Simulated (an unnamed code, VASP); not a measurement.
# How long does r²SCANh take for NiTe2?

The system is a crystal of composition NiTe2. A run at the r²SCANh level (3 atoms, 4×4×3 k mesh) took 63 s in the unnamed code, on one NVIDIA H100 GPU and 2 threads of an AMD EPYC 7R13 (Zen 3).

Cell: 3 atoms, space group P-3m1, edges of 3.861, 3.861 and 5.297 Å, angles of 90°, 90° and 120°, 22.79 Å³ per atom. Single points with forces and stress, run with the unnamed code.

| Method | Basis | k mesh | Gap (eV) | Pressure (GPa) | Largest force (eV/Å) | Net moment (μB) | Wall time | Hardware | Notes |
| --- | --- | --- | --- | --- | --- | --- | --- | --- | --- |
| PBE | PAW, 420 eV | 12×12×8 | none | 1.0 | 0.075 | – | 17 s | 1 thread, Arm Neoverse V2 | no spin polarisation; also populations and fields on a grid |
| PBEsol-D3(BJ) | PAW, 420 eV | 21×21×14 | none | −6.5 | 0.253 | – | 36 s | 1 thread, Intel Xeon Platinum 8488C (Sapphire Rapids) | no spin polarisation |
| r²SCAN | PAW, 500 eV | 12×12×8 | none | −0.1 | 0.251 | – | 31 s | 1 thread, Arm Neoverse V2 | no spin polarisation |
| r²SCANh | PAW, 500 eV | 4×4×3 | none | 0.0 | 0.185 | 0.42 | 63 s | 1 × NVIDIA H100 + 2 threads, AMD EPYC 7R13 (Zen 3) | spin-polarised |

No ratio to PBE is drawn for r²SCAN or r²SCANh, since the runs differ in hardware or settings.

The cell is the same as above. Single points with forces, stress and populations, run with VASP 6.6.1. Settings: spin-polarised.

| Method | Basis | k mesh | Gap (eV) | Pressure (GPa) | Largest force (eV/Å) | Net moment (μB) | Hardware | Notes |
| --- | --- | --- | --- | --- | --- | --- | --- | --- |
| PBE+U | PAW (Ni, Te), 600 eV | 6×6×4 | – | 1.6 | 0.248 | 0.90 | 1 MPI rank, Intel Xeon Platinum 8488C (Sapphire Rapids) | U = 5.8 eV on Ni; total moment held |
| r²SCAN | PAW (Ni, Te), 660 eV | 9×9×6 | – | 2.8 | 0.327 | 1.80 | 1 MPI rank, Intel Xeon Platinum 8259CL (Cascade Lake) | total moment held |
| r²SCAN50 | PAW (Ni, Te), 580 eV | 4×4×3 | none | 5.2 | 0.366 | 0.04 | 1 MPI rank, Intel Xeon Platinum 8488C (Sapphire Rapids) |  |

The starting cell is the same as above. Relaxations of cell and atoms, computed with the unnamed code.

| Method | Basis | k mesh | Relaxed volume (Å³/atom) | Gap (eV) | Wall time | Hardware | Notes |
| --- | --- | --- | --- | --- | --- | --- | --- |
| PBEsol-D3(BJ) | PAW, 420 eV | 18×18×12 | 20.70 | none | 2.4 min | 1 thread, Intel Xeon 6975P-C (Granite Rapids) | no spin polarisation |
| r²SCAN | PAW, 500 eV | 12×12×10 | 23.40 | none | 15 min | 1 thread, Arm Neoverse V2 | spin-polarised; also populations |

No ratio is drawn from the two times, since the runs differ in hardware and settings.

The r²SCAN (unnamed code, relaxation) run was launched with `dft run input.yaml --threads 1 --pin off --max-ram 3072MiB --backend cpu --events-out ev --progress --plain --runs-dir out`.

Times are wall-clock times, each measured once on a shared host, where other jobs can slow it. Other jobs may have used the GPU too. The times of the unnamed code are those of a development build of December 2026. With spin, its times can include a search for a lower state. The 4×4×3 mesh is coarse, and a denser one would cost more. Some runs may not have reached the lowest state. The results hold for the settings shown, and need not be converged.
